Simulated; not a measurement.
# C3H7BO: results and run times by method

C3H7BO has 12 atoms, and is taken here with a charge of +1 and with spin multiplicity 2. A run at the CCSD(T)/def2-SVPD level (159 basis functions) took 2.6 min, on 4 threads of an Intel Xeon at 2.5 GHz.

Neighbour distances: C–O 1.21 Å, B–C 1.56 to 1.58 Å, C–H 1.09 to 1.12 Å. Single points, run with an electronic-structure code. Settings: unrestricted. Hardware for each run: 4 threads of an Intel Xeon at 2.5 GHz.
- LC-ωPBE (aug-pcseg-2, 391 functions; also forces): 61 s; energy −218.19078 hartree
- CCSD(T) (def2-SVPD, 159 functions; 5 frozen orbitals): 2.6 min; energy −217.50895 hartree, correlation energy −0.74799 hartree

No cost ratio is given, since the runs differ in settings.

The CCSD(T)/def2-SVPD run was launched with `dft run in.yaml --threads 4 --pin off --events-out ev --progress --plain --max-ram 10444MiB`.

Each time is the wall time of a single run on a shared host, where other jobs can slow it. The times of the program are those of a development build of December 2026. Unless noted, its times include a search for a lower state from other starts. Results belong to these settings; their convergence is not shown here.
